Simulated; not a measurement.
# SiH2O2: results and run times by method

SiH2O2 has 5 atoms, and is taken here as neutral and with spin multiplicity 1. A run at the CCSD(T)/def2-TZVPP level (132 basis functions) needed 8.5 s, on 2 threads of an Arm Neoverse V1. Every run below took under ten seconds.

Neighbour distances: Si–O 1.52 Å, O–H 0.96 to 0.97 Å. No bond of normal length joins H2O and SiO, which come within 2.22 Å. Single points, computed with an electronic-structure code. Hardware for each run: 2 threads of an Arm Neoverse V1.

| Method | Basis | Energy (hartree) | Correlation energy (hartree) | HOMO–LUMO gap (eV) | Wall time | Notes |
| --- | --- | --- | --- | --- | --- | --- |
| LDA | def2-TZVPP (132 functions) | −439.00572 | – | – | 0.60 s |  |
| PBE-D4 | def2-TZVPP (132 functions) | −440.93973 | – | – | 0.90 s |  |
| B97M-V | def2-TZVPP (132 functions) | −441.11357 | – | – | 3.6 s |  |
| r²SCAN-D4 | def2-TZVPP (132 functions) | −441.13503 | – | – | 2.0 s |  |
| B3LYP-D4 | def2-TZVPP (132 functions) | −441.26685 | – | – | 1.1 s |  |
| PBE0-D4 | def2-TZVPP (132 functions) | −440.95388 | – | 6.41 | 1.1 s |  |
| ωB97M-V | def2-TZVPP (132 functions) | −441.18264 | – | – | 4.0 s |  |
| PBE-QIDH | def2-TZVPP (132 functions) | −440.84468 | – | – | 2.0 s | 7 frozen orbitals |
| MP2 | def2-QZVPP (244 functions) | −440.57238 | −0.64678 | – | 5.5 s | 7 frozen orbitals |
| RPA@PBE | def2-TZVPP (132 functions) | −440.79733 | −0.92801 | – | 2.1 s | 7 frozen orbitals |
| CCSD(T) | def2-TZVPP (132 functions) | −440.54128 | −0.63202 | – | 8.5 s | 7 frozen orbitals |

At the same numerical settings on the same kind of machine, PBE-QIDH/def2-TZVPP took about 0.57 times as long as B97M-V/def2-TZVPP, RPA@PBE/def2-TZVPP about 0.58 times and CCSD(T)/def2-TZVPP about 2.4 times. A ratio under one can come from fewer iterations or a quieter host. No ratio to B97M-V/def2-TZVPP is drawn for MP2/def2-QZVPP, since the runs differ in settings.

The CCSD(T)/def2-TZVPP run was launched with `dft run in.yaml --threads 2 --pin off --events-out ev --progress --plain --max-ram 4352MiB`.

Times are wall-clock times, each measured once on a host shared with other jobs, which makes it rough. The program was a development build of December 2026, and later builds may differ in speed. Unless noted, its times include a search for a lower state from other starts. The results hold for the settings shown, and need not be converged.
